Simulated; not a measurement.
# How long does r²SCAN take for RbUO3Cl?

The system is a crystal of composition RbUO3Cl. A relaxation of the atoms at the r²SCAN level (12 atoms, 3×5×3 k mesh) finished in 4.0 min, on 1 thread of an Arm Neoverse V2. Every run below took under five minutes.

Starting cell: 12 atoms, space group P2_1/m, edges of 7.360, 4.113 and 8.556 Å, angles of 90°, 104.6° and 90°, 20.88 Å³ per atom. Relaxations of the atoms, computed with an electronic-structure code. Further output: populations and field gradients. Settings: no spin polarisation.

| Method | Basis | k mesh | Gap (eV) | Wall time | Hardware | Notes |
| --- | --- | --- | --- | --- | --- | --- |
| PBE | PAW, 420 eV | 3×6×3 | 1.83 | 66 s | 1 thread, Intel Xeon Platinum 8375C (Ice Lake) |  |
| r²SCAN | PAW, 500 eV | 3×5×3 | 2.12 | 4.0 min | 1 thread, Arm Neoverse V2 | also fields on a grid |

No cost ratio is given, since the runs differ in hardware and settings.

The r²SCAN run was launched with `dft run input.yaml --threads 1 --pin off --max-ram 3072MiB --backend cpu --events-out ev --progress --plain --runs-dir out`.

Times are wall-clock times, each measured once on a shared host, where other jobs can slow it. The times of the program are those of a development build of December 2026. Gaps are read on the k mesh, which can miss the band edges. Results belong to these settings; their convergence is not shown here.
